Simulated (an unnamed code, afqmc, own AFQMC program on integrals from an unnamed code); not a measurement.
# How long does CCSD(T) take for C2H8N2Y?

C2H8N2Y has 13 atoms, and is taken here as neutral and with spin multiplicity 2. A run at the CCSD(T)/def2-TZVPP level (292 basis functions) needed 32 s in the unnamed code, on one NVIDIA H100 GPU and 1 thread of an AMD EPYC 7R13 (Zen 3).

Neighbour distances include: Y–N 2.11 Å, Y–C 3.02 to 3.25 Å, C–N 1.44 Å, N–H 1.02 Å. Single points, run with the unnamed code. Settings: unrestricted; core potential. Each one ran with one NVIDIA H100 GPU and 1 thread of an AMD EPYC 7R13 (Zen 3).

| Method | Basis | Energy (hartree) | Correlation energy (hartree) | Wall time | Notes |
| --- | --- | --- | --- | --- | --- |
| PBE | def2-TZVP (212 functions) | −228.70506 | – | 3.6 s |  |
| r²SCAN | def2-TZVP (212 functions) | −228.84903 | – | 4.8 s |  |
| B3LYP | def2-TZVP (212 functions) | −228.97037 | – | 4.1 s |  |
| PBE0 | def2-TZVP (212 functions) | −228.70728 | – | 6.0 s |  |
| ωB97M-V | def2-TZVP (212 functions) | −228.76959 | – | 12 s |  |
| B2PLYP | def2-TZVP (212 functions) | −228.63257 | – | 9.5 s | 8 frozen orbitals |
| MP2 | def2-QZVPP (549 functions) | −228.19602 | −0.89933 | 11 s | 8 frozen orbitals |
| CCSD(T) | def2-TZVPP (292 functions) | −228.20131 | −0.91675 | 32 s | 8 frozen orbitals |

No ratio to PBE/def2-TZVP is drawn for the higher levels, because of different settings or searches for a lower state.

The geometry is the same as above. Single point, run with afqmc (an in-house AFQMC program). Settings: def2-SVP (127 functions); unrestricted; 29 correlated electrons; integrals made beforehand. AFQMC/CISD (phaseless, with the CISD trial state; statistical error 0.78 millihartree) result: energy −227.81286 hartree.

The CCSD(T)/def2-TZVPP run was launched with `dft run in.yaml --threads 1 --pin off --events-out ev --progress --plain --max-ram 16896MiB --backend cuda --devices 0, --max-vram 18GiB`.

Times are wall-clock times, each measured once on a shared host, where other jobs can slow it. Other jobs may have used the GPU too. The unnamed code was a development build of December 2026, and later builds may differ in speed. Unless noted, its times include a search for a lower state from other starts. Results belong to these settings; their convergence is not shown here.
